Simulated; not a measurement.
# How long does r²SCAN take for AlSnSiNH6?

AlSnSiNH6 has 10 atoms, and is taken here as neutral and with spin multiplicity 1. A run at the r²SCAN-D4/def2-SVP level (106 basis functions) needed 1.5 s, on 2 threads of an Intel Xeon 6975P-C (Granite Rapids). Every run below took under ten seconds.

Neighbour distances include: Sn–Si 3.07 Å, Al–Sn 3.05 Å, Si–N 1.70 Å, Al–N 1.85 Å. Single points, run with an electronic-structure code. Each one ran with 2 threads of an Intel Xeon 6975P-C (Granite Rapids).

| Method | Basis | Energy (hartree) | HOMO–LUMO gap (eV) | Wall time | Notes |
| --- | --- | --- | --- | --- | --- |
| r²SCAN-D4 | def2-SVP (106 functions) | −804.29782 | 1.05 | 1.5 s | no search from other starts; core potential |
| HF | STO-3G (56 functions) | −6544.96282 | – | 0.54 s |  |

No cost ratio is given, since the runs differ in settings.

The r²SCAN-D4/def2-SVP run was launched with `dft run input.yaml --threads 2 --pin off --max-ram 4350MiB --events-out events.jsonl --progress --plain --runs-dir runs`.

Each time is the wall time of a single run on a shared host, where other jobs can slow it. The times of the program are those of a development build of December 2026. Unless noted, its times include a search for a lower state from other starts. The results hold for the settings shown, and need not be converged.
